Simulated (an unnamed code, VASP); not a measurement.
# What PBE and G₀W₀@PBE cost for BP

The system is a crystal of composition BP. A run at the G₀W₀@PBE level (4 atoms, 6×6×2 k mesh) took 4.9 min in VASP, with 1 MPI rank on an Intel Xeon 6975P-C (Granite Rapids).

Cell: 4 atoms, space group P6_3/mmc, edges of 3.204, 3.204 and 8.467 Å, angles of 90°, 90° and 120°, 18.82 Å³ per atom. Single points, run with VASP 6.6.1. Settings: a 6×6×2 k mesh; no spin polarisation.

| Method | Basis | Gap (eV) | Pressure (GPa) | Wall time | Hardware | Notes |
| --- | --- | --- | --- | --- | --- | --- |
| PBE | PAW (B, P), 520 eV | 0.87 | 1.0 | 18 s | 1 MPI rank, Intel Xeon Platinum 8259CL (Cascade Lake) | also forces and stress |
| r²SCAN | PAW (B, P), 520 eV | 1.07 | −0.3 | 49 s | 1 MPI rank, Intel Xeon Platinum 8259CL (Cascade Lake) | also forces and stress |
| HF | PAW (B, P), 520 eV | 6.38 | 2.4 | 8.2 min | 1 MPI rank, Intel Xeon 6975P-C (Granite Rapids) | also forces and stress |
| HSE06 | PAW (B, P), 520 eV | 1.34 | −0.5 | 14 min | 1 MPI rank, Intel Xeon Platinum 8259CL (Cascade Lake) | also forces and stress |
| PBE0 | PAW (B, P), 520 eV | 1.98 | −0.6 | 5.7 min | 1 MPI rank, Intel Xeon 6975P-C (Granite Rapids) | also forces, stress and fields on a grid |
| G₀W₀@PBE | PAW (B_GW, P_GW), 500 eV | 1.29 | – | 4.9 min | 1 MPI rank, Intel Xeon 6975P-C (Granite Rapids) | 130 bands; screening to 80 eV; PRECFOCK = Fast |

At the same numerical settings on the same kind of machine, r²SCAN took about 2.7 times as long as PBE, and HSE06 about 47 times. No ratio to PBE is drawn for PBE0 or G₀W₀@PBE, since the runs differ in hardware and settings. The gap is 0.47 eV wider with HSE06 than with PBE. The 1.29 eV of G₀W₀@PBE is a quasiparticle gap; its starting point has 0.86 eV. The times of r²SCAN, HF, HSE06 and PBE0 include a first step with PBE, which took 12 s, 6.7 s, 14 s and 5.6 s. Of the 4.9 min for G₀W₀@PBE, the GW step itself took 3.0 min.

The cell is the same as above. Single points, computed with the unnamed code. Settings: no spin polarisation.

| Method | Basis | k mesh | Gap (eV) | Pressure (GPa) | Notes |
| --- | --- | --- | --- | --- | --- |
| PBE | PAW, 420 eV | 6×6×2 | 0.86 | 1.2 | also forces and stress |
| r²SCAN | PAW, 500 eV | 9×9×4 | 1.05 | 0.0 | also forces and stress |
| HSE06 | PAW, 420 eV | 6×6×2 | 1.32 | −0.2 | also forces, stress and fields on a grid |
| G₀W₀@PBE | PAW, 420 eV | 6×6×2 | 1.25 | – | 520 empty bands; screening to 210 eV; contour deformation |

No ratio to PBE is drawn for r²SCAN, HSE06 or G₀W₀@PBE, since the runs differ in hardware or settings. From PBE to HSE06 the gap goes from 0.86 to 1.32 eV. The 1.25 eV of G₀W₀@PBE is a quasiparticle gap; its starting point has 0.86 eV.

Starting cell: 4 atoms, space group P6_3/mmc, edges of 3.214, 3.214 and 9.865 Å, angles of 90°, 90° and 120°, 22.07 Å³ per atom. Relaxations of cell and atoms, computed with VASP 6.6.1. Settings: plane waves to 600 eV with PAW (B, P); a 12×12×2 k mesh; no spin polarisation. Hardware for each run: 1 MPI rank on an Intel Xeon 6975P-C (Granite Rapids).

| Method | Relaxed volume (Å³/atom) | Gap (eV) | Wall time |
| --- | --- | --- | --- |
| LDA | 17.22 | 0.58 | 2.6 min |
| r²SCAN | 18.72 | 1.07 | 23 min |

No cost ratio is given, since the runs differ in settings. The cell relaxes to 18.72 Å³ per atom with r²SCAN, against 17.22 with LDA. The time of r²SCAN includes a first step with PBE, which took 19 s. A busy host probably lengthened the run of r²SCAN.

Each step of the G₀W₀@PBE (VASP) run was launched with `mpirun -np 1 vasp_std > vasp.out`.

Times are wall-clock times, each measured once on a host shared with other jobs, which makes it rough. The unnamed code was a development build of December 2026. Gaps are read on the k mesh, which can miss the band edges. The results hold for the settings shown, and need not be converged.
